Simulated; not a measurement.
# The cost of calculations on Zr3PdSe4

The system is a crystal of composition Zr3PdSe4. A run at the r²SCAN level (8 atoms, 6×6×8 k mesh) needed 79 s, on 1 thread of an Arm Neoverse V2. Every run below took under five minutes.

Cell: 8 atoms, space group P-6m2, edges of 7.163, 7.163 and 3.651 Å, angles of 90°, 90° and 120°, 20.28 Å³ per atom. Single points with forces and stress, computed with an electronic-structure code. Settings: a 6×6×8 k mesh; no spin polarisation. Each one ran with 1 thread of an Arm Neoverse V2.

| Method | Basis | Gap (eV) | Pressure (GPa) | Largest force (eV/Å) | Wall time | Notes |
| --- | --- | --- | --- | --- | --- | --- |
| PBE | PAW, 420 eV | none | 0.0 | 0.008 | 4.6 min | also bands on a path, DOS, Bader charges, populations and fields on a grid |
| r²SCAN | PAW, 500 eV | none | −0.6 | 0.159 | 79 s |  |

No cost ratio is given, since the runs differ in settings.

The r²SCAN run was launched with `dft run input.yaml --threads 1 --pin off --max-ram 2560MiB --backend cpu --events-out ev --progress --plain --runs-dir out`.

Times are wall-clock times, each measured once on a shared host, where other jobs can slow it. The program was a development build of December 2026, and later builds may differ in speed. The results hold for the settings shown, and need not be converged.
